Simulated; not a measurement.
# How long does CCSD(T) take for C4H4BFO?

C4H4BFO (SMILES Bc1cocc1F) has 11 atoms, and is taken here as neutral and with spin multiplicity 1. A run at the CCSD(T)/def2-SVP level (118 basis functions) took 40 s, on 2 threads of an Intel Xeon at 2.5 GHz (Skylake/Cascade Lake). Every run below took under a minute.

Neighbour distances include: C–F 1.33 Å, C–O 1.35 to 1.38 Å, C–C 1.37 to 1.45 Å, B–C 1.53 Å. Single points, computed with an electronic-structure code. Each run used 2 threads of an Intel Xeon at 2.5 GHz (Skylake/Cascade Lake).

| Method | Basis | Energy (hartree) | Correlation energy (hartree) | Wall time | Notes |
| --- | --- | --- | --- | --- | --- |
| MP2 | def2-TZVPP (273 functions) | −354.06603 | −1.19768 | 31 s | 7 frozen orbitals |
| CCSD(T) | def2-SVP (118 functions) | −353.48845 | −1.03189 | 40 s | 7 frozen orbitals |

No cost ratio is given, since the runs differ in settings.

Another geometry was used too. Neighbour distances include: C–F 1.33 Å, C–O 1.33 to 1.35 Å, C–C 1.36 to 1.43 Å, B–C 1.53 Å. Single point, computed with an electronic-structure code. Settings: def2-SVP (118 functions); no search from other starts. r²SCAN-D4 took 9.7 s on 2 threads of an Intel Xeon at 2.5 GHz (Skylake/Cascade Lake). Result: energy −354.23996 hartree, HOMO–LUMO gap 3.68 eV.

The CCSD(T)/def2-SVP run was launched with `dft run input.yaml --threads 2 --pin off --max-ram 5220MiB --events-out events.jsonl --progress --plain --runs-dir runs`.

Times are wall-clock times, each measured once on a host shared with other jobs, which makes it rough. The times of the program are those of a development build of December 2026. Unless noted, its times include a search for a lower state from other starts. Results belong to these settings; their convergence is not shown here.
